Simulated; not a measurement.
# How long does full CI take for BeAs?

BeAs has 2 atoms, and is taken here as neutral and with spin multiplicity 6, which need not be its ground state. A run at the full CI/cc-pVDZ level (41 basis functions) finished in 73 s, on 1 thread of an Arm Neoverse V2. Every run below took under five minutes.

Neighbour distances: Be–As 2.18 Å. Single points, run with an electronic-structure code. Settings: cc-pVDZ (41 functions). Each run used 1 thread of an Arm Neoverse V2.

| Method | Energy (hartree) | Correlation energy (hartree) | Dipole (D) | Wall time | Notes |
| --- | --- | --- | --- | --- | --- |
| PBE | −2249.96258 | – | – | 1.4 s | unrestricted |
| r²SCAN | −2250.31686 | – | 4.47 | 3.4 s | unrestricted; also forces |
| HF | −2248.63870 | – | – | 0.60 s | unrestricted |
| B3LYP | −2250.37081 | – | – | 1.9 s | unrestricted |
| r²SCAN0 | −2250.30856 | – | – | 4.9 s | unrestricted |
| ωB97X-V | −2250.10519 | – | – | 9.0 s | unrestricted |
| B2PLYP | −2249.89130 | – | – | 2.8 s | 15 frozen orbitals; unrestricted |
| RPA@PBE | −2248.78014 | −0.15450 | – | 1.7 s | 15 frozen orbitals; unrestricted |
| SC-NEVPT2(5,10) | −2248.70390 | – | – | 3.1 s | frozen core; restricted open-shell |
| CCSD(T) | −2248.72316 | −0.08446 | – | 2.3 s | 15 frozen orbitals; unrestricted; also forces |
| CCSDT(Q) | −2248.72366 | −0.08495 | – | 3.9 s | 15 frozen orbitals; unrestricted |
| full CI | −2248.72303 | – | – | 73 s | 15 frozen orbitals; restricted open-shell |

No ratio to PBE is drawn for the higher levels, because of different settings or searches for a lower state. CCSDT(Q) lies 0.50 millihartree below CCSD(T).

The full CI run was launched with `dft run in.yaml --threads 1 --pin off --events-out ev --progress --plain --max-ram 2393MiB`.

Times are wall-clock times, each measured once on a shared host, where other jobs can slow it. The program was a development build of December 2026, and later builds may differ in speed. Unless noted, its times include a search for a lower state from other starts. The results hold for the settings shown, and need not be converged.
